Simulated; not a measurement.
# What HF and r²SCAN cost for CH4AlBrSi

CH4AlBrSi has 8 atoms, and is taken here as neutral and with spin multiplicity 1. A run at the r²SCAN-D4/def2-SVP level (102 basis functions) took 1.9 s, on 2 threads of an Arm Neoverse V2. Every run below took under ten seconds.

Neighbour distances include: Al–Br 2.37 Å, Al–Si 2.43 Å, Al–C 2.00 Å, Al–H 1.62 Å. Single points, run with an electronic-structure code. Each run used 2 threads of an Arm Neoverse V2.
- r²SCAN-D4 (def2-SVP, 102 functions; no search from other starts): 1.9 s; energy −3145.96284 hartree
- HF (STO-3G, 45 functions): 0.20 s; energy −3108.95973 hartree

No ratio is drawn from the two times, since the runs differ in settings.

The r²SCAN-D4/def2-SVP run was launched with `dft run input.yaml --threads 2 --pin off --max-ram 4350MiB --events-out events.jsonl --progress --plain --runs-dir runs`.

Each time is the wall time of a single run on a host shared with other jobs, which makes it rough. The times of the program are those of a development build of December 2026. Unless noted, its times include a search for a lower state from other starts. The results hold for the settings shown, and need not be converged.
